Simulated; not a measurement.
The cost of calculations on C2H9NSSi3

C2H9NSSi3 (SMILES [SiH3][SiH]1CC(=S)N[SiH2]1) has 16 atoms, and is taken here as neutral and with spin multiplicity 1. A run at the CCSD(T)/def2-SVP level (159 basis functions) needed 32 s, on 4 threads of an Arm Neoverse V1. Every run below took under a minute.

Neighbour distances include: Si–Si 2.34 to 2.35 Å, C–S 1.66 Å, Si–N 1.80 Å, Si–C 1.93 Å. Single points, run with an electronic-structure code. Each one ran with 4 threads of an Arm Neoverse V1.

Method   Basis                       Energy (hartree)  Correlation energy (hartree)  Wall time  Notes
MP2      def2-TZVPP (387 functions)  −1400.93626       −1.06918                      15 s       23 frozen orbitals
CCSD(T)  def2-SVP (159 functions)    −1400.24593       −0.97427                      32 s       23 frozen orbitals

No ratio is drawn from the two times, since the runs differ in settings.

Another geometry was used too. Neighbour distances include: Si–Si 2.32 to 2.33 Å, C–S 1.64 Å, Si–N 1.76 Å, Si–C 1.93 Å. Single point, computed with an electronic-structure code. Settings: def2-SVP (159 functions); no search from other starts. r²SCAN-D4 took 3.0 s on 4 threads of an Arm Neoverse V1. Result: energy −1402.39453 hartree.

The CCSD(T)/def2-SVP run was launched with:
    dft run input.yaml --threads 4 --pin off --max-ram 7830MiB --events-out events.jsonl --progress --plain --runs-dir runs

Times are wall-clock times, each measured once on a host shared with other jobs, which makes it rough. The program was a development build of December 2026, and later builds may differ in speed. Unless noted, its times include a search for a lower state from other starts. Results belong to these settings; their convergence is not shown here.
